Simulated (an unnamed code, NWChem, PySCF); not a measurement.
# What CCSD(T) cost for SiN2H6

SiN2H6 (SMILES N[SiH2]N) has 9 atoms, and is taken here as neutral and with spin multiplicity 1. A run at the CCSD(T)/def2-QZVPP level (364 basis functions) needed 12 s in the unnamed code, on one NVIDIA H100 GPU and 2 threads of an AMD EPYC 7R13 (Zen 3).

Neighbour distances: Si–N 1.71 Å, Si–H 1.49 Å, N–H 1.01 Å. Single points, run with the unnamed code.

| Method | Basis | Energy (hartree) | Correlation energy (hartree) | HOMO–LUMO gap (eV) | Dipole (D) | Wall time | Hardware | Notes |
| --- | --- | --- | --- | --- | --- | --- | --- | --- |
| LDA | def2-TZVPP (188 functions) | −400.62329 | – | 5.94 | – | 1.2 s | 2 threads, AMD EPYC 7R13 (Zen 3) |  |
| revPBE-D4 | def2-TZVPP (188 functions) | −402.64014 | – | 5.99 | – | 1.6 s | 2 threads, AMD EPYC 7R13 (Zen 3) |  |
| B97M-V | def2-TZVPP (188 functions) | −402.63108 | – | 6.59 | – | 7.0 s | 2 threads, AMD EPYC 7R13 (Zen 3) |  |
| r²SCAN-D4 | def2-TZVPP (188 functions) | −402.63546 | – | 6.90 | 0.81 | 3.9 s | 2 threads, AMD EPYC 7R13 (Zen 3) | also forces |
| CAM-B3LYP-D4 | def2-TZVPP (188 functions) | −402.68899 | – | 10.42 | – | 3.4 s | 2 threads, AMD EPYC 7R13 (Zen 3) |  |
| HSE06-D4 | def2-TZVPP (188 functions) | −402.46139 | – | 7.43 | – | 3.0 s | 2 threads, AMD EPYC 7R13 (Zen 3) |  |
| PBE0-D4 | def2-TZVPP (188 functions) | −402.47446 | – | 8.20 | – | 2.8 s | 2 threads, AMD EPYC 7R13 (Zen 3) |  |
| PBE-QIDH | def2-TZVPP (188 functions) | −402.37446 | – | – | – | 6.0 s | 2 threads, AMD EPYC 7R13 (Zen 3) | 7 frozen orbitals |
| RPA@PBE | def2-TZVPP (188 functions) | −402.35442 | −0.93974 | – | – | 2.6 s | 2 threads, AMD EPYC 7R13 (Zen 3) | 7 frozen orbitals |
| CCSD(T) | def2-TZVPP (188 functions) | −402.06507 | −0.61463 | – | – | 3.8 s | 1 × NVIDIA H100 + 2 threads, AMD EPYC 7R13 (Zen 3) | 7 frozen orbitals |
| CCSD(T) | def2-QZVPP (364 functions) | −402.11795 | −0.65193 | – | – | 12 s | 1 × NVIDIA H100 + 2 threads, AMD EPYC 7R13 (Zen 3) | 7 frozen orbitals |

No ratio to LDA/def2-TZVPP is drawn for the higher levels, because of different hardware or settings or possibly different loads on the hosts. A busy host probably lengthened the run of PBE-QIDH/def2-TZVPP.

Another geometry was used too. Neighbour distances: Si–N 1.72 Å, Si–H 1.50 Å, N–H 1.01 Å. NMR calculations, run with PySCF 2.14.0 (with in-house routines). Settings: pcSseg-2 (199 functions); density fitting. Each one ran with 1 thread of an Arm Neoverse V1.

| Method | Mean H shielding (ppm) | HOMO–LUMO gap (eV) |
| --- | --- | --- |
| PBE | 29.09 | 5.68 |
| PBE0 | 29.21 | 7.82 |

Another geometry was used too. Neighbour distances: Si–N 1.72 to 1.73 Å, Si–H 1.46 to 1.47 Å, N–H 1.01 Å. Single points with forces, run with NWChem 7.3.0. Hardware for each run: 1 thread of an Intel Xeon 6975P-C (Granite Rapids).

| Method | Basis | Energy (hartree) | Dipole (D) |
| --- | --- | --- | --- |
| r²SCAN | def2-SVPD | −402.39909 | – |
| HF | def2-SVP (76 functions) | −401.19844 | – |
| PBE0 | def2-SVP (76 functions) | −402.21877 | 1.85 |

No ratio to r²SCAN/def2-SVPD is drawn for PBE0/def2-SVP, since the runs differ in settings.

The CCSD(T)/def2-QZVPP run was launched with `dft run in.yaml --threads 2 --pin off --events-out ev --progress --plain --max-ram 22528MiB --backend cuda --devices 0, --max-vram 18GiB`.

Each time is the wall time of a single run on a shared host, where other jobs can slow it. Other jobs may have used the GPU too. The unnamed code was a development build of December 2026, and later builds may differ in speed. Unless noted, its times include a search for a lower state from other starts. Results belong to these settings; their convergence is not shown here.
